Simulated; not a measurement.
Timings for PbO4: PBE, CCSD(T) and more

PbO4 has 5 atoms, and is taken here as neutral and with spin multiplicity 1. A run at the CCSD(T)/def2-TZVPP level (174 basis functions) finished in 61 s, on 4 threads of an Arm Neoverse V2, building on an earlier run. Every run below took under five minutes.

Neighbour distances: Pb–O 2.18 Å, O–O 1.33 to 1.52 Å. Single points, computed with an electronic-structure code. Settings: no search from other starts; core potential; started from an earlier run. Each run used 4 threads of an Arm Neoverse V2.

Method     Basis                       Energy (hartree)  Correlation energy (hartree)  HOMO–LUMO gap (eV)  Dipole (D)  Wall time  Notes
PBE-D4     def2-TZVP (174 functions)   −493.45640        –                             2.18                –           1.1 s
r²SCAN-D4  def2-TZVP (174 functions)   −493.64485        –                             2.56                5.24        2.5 s      also forces
LC-ωPBE    def2-TZVP (174 functions)   −493.50885        –                             8.89                –           1.6 s
PBE0-D4    def2-TZVP (174 functions)   −493.36457        –                             4.23                –           2.0 s
ωB97M-V    def2-TZVP (174 functions)   −493.52824        –                             8.27                –           4.3 s
MP2        def2-TZVP (174 functions)   −492.48401        −1.36597                      –                   –           1.9 s      8 frozen orbitals
RPA@PBE    def2-TZVP (174 functions)   −492.96845        −1.96716                      –                   –           2.9 s      8 frozen orbitals
CCSD(T)    def2-TZVPP (174 functions)  −492.50780        −1.38976                      –                   –           61 s       8 frozen orbitals

No ratio to PBE-D4/def2-TZVP is drawn for the higher levels, because of different settings or a start from an earlier run.

The CCSD(T)/def2-TZVPP run was launched with:
    dft run in.yaml --threads 4 --pin off --events-out ev --progress --plain --max-ram 4787MiB

Each time is the wall time of a single run on a host shared with other jobs, which makes it rough. The times of the program are those of a development build of December 2026. The results hold for the settings shown, and need not be converged.
